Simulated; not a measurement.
How long does CCSDT(Q) take for CHGaO?

CHGaO has 4 atoms, and is taken here as neutral and with spin multiplicity 1. A run at the CCSDT(Q)/cc-pVTZ level (117 basis functions) needed 23 s, on one NVIDIA H100 GPU and 2 threads of an AMD EPYC 7R13 (Zen 3). Every run below took under ten minutes.

Neighbour distances: Ga–O 1.65 Å, Ga–C 1.94 Å, C–H 1.11 Å. Single points, run with an electronic-structure code.

Method               Basis                       Energy (hartree)  Correlation energy (hartree)  Wall time  Hardware                                             Notes
PBE                  cc-pVTZ (117 functions)     −2038.27320       –                             24 s       1 thread, AMD EPYC 7R13 (Zen 3)                      unrestricted
revPBE               cc-pVTZ (117 functions)     −2038.52249       –                             24 s       1 thread, AMD EPYC 7R13 (Zen 3)                      unrestricted
r²SCAN               cc-pVTZ (117 functions)     −2038.62195       –                             59 s       1 thread, AMD EPYC 7R13 (Zen 3)                      unrestricted
HF                   cc-pVTZ (117 functions)     −2036.46777       –                             34 s       1 thread, AMD EPYC 7R13 (Zen 3)                      unrestricted
B3LYP                cc-pVTZ (117 functions)     −2038.73573       –                             15 s       1 thread, AMD EPYC 7R13 (Zen 3)                      unrestricted
PBE0                 cc-pVTZ (117 functions)     −2038.29796       –                             18 s       1 thread, AMD EPYC 7R13 (Zen 3)                      unrestricted
ωB97M-V              cc-pVTZ (117 functions)     −2038.53357       –                             47 s       1 thread, AMD EPYC 7R13 (Zen 3)                      unrestricted
B2PLYP               cc-pVTZ (117 functions)     −2038.19336       –                             30 s       1 thread, AMD EPYC 7R13 (Zen 3)                      16 frozen orbitals; unrestricted
RPA@PBE              cc-pVTZ (117 functions)     −2037.12739       −0.73493                      27 s       1 thread, AMD EPYC 7R13 (Zen 3)                      16 frozen orbitals; unrestricted
FIC-NEVPT4(SD)(2,3)  STO-3G (29 functions)       −2027.53132       –                             2.8 s      1 thread, Arm Neoverse N1                            scalar-relativistic
CCSD(T)              cc-pVTZ (117 functions)     −2036.92890       −0.48876                      12 s       1 thread, AMD EPYC 7R13 (Zen 3)                      16 frozen orbitals
CCSD(T)              def2-QZVPP (233 functions)  −2036.97009       −0.51573                      5.4 min    1 thread, Intel Xeon Platinum 8259CL (Cascade Lake)  16 frozen orbitals
CCSDT(Q)             cc-pVTZ (117 functions)     −2036.93571       −0.49556                      23 s       1 × NVIDIA H100 + 2 threads, AMD EPYC 7R13 (Zen 3)   16 frozen orbitals
CCSDTQ               STO-3G (29 functions)       −2012.73245       −0.21589                      28 s       1 thread, Arm Neoverse N1                            16 frozen orbitals

No ratio to PBE/cc-pVTZ is drawn for the higher levels, because of different hardware or settings or searches for a lower state. ⟨S²⟩ of the unrestricted determinant reaches 0.88, against 0.00 for a pure spin state. CCSDT(Q)/cc-pVTZ lies 6.81 millihartree below CCSD(T)/cc-pVTZ. The T1 diagnostic reaches 0.058, so coupled cluster is less dependable here than usual.

Another geometry was used too. Neighbour distances: Ga–O 1.66 Å, Ga–C 1.93 Å, C–H 1.05 Å. The geometry need not be a minimum. Single points, run with an electronic-structure code. Settings: cc-pVDZ (60 functions). Hardware for each run: 1 thread of an Arm Neoverse N1.

Method  Energy (hartree)  Correlation energy (hartree)  Wall time  Notes
PBE     −2038.16161       –                             16 s       unrestricted
MP2     −2051.82708       −0.40062                      4.3 s      no frozen orbitals; scalar-relativistic

No cost ratio is given, since the runs differ in settings. ⟨S²⟩ of the unrestricted determinant reaches 0.76, against 0.00 for a pure spin state.

The CCSDT(Q)/cc-pVTZ run was launched with:
    dft run in.yaml --threads 2 --pin off --events-out ev --progress --plain --max-ram 24576MiB --backend cuda --devices 0, --max-vram 18GiB

Each time is the wall time of a single run on a host shared with other jobs, which makes it rough. Other jobs may have used the GPU too. The program was a development build of December 2026, and later builds may differ in speed. Unless noted, its times include a search for a lower state from other starts. Results belong to these settings; their convergence is not shown here.
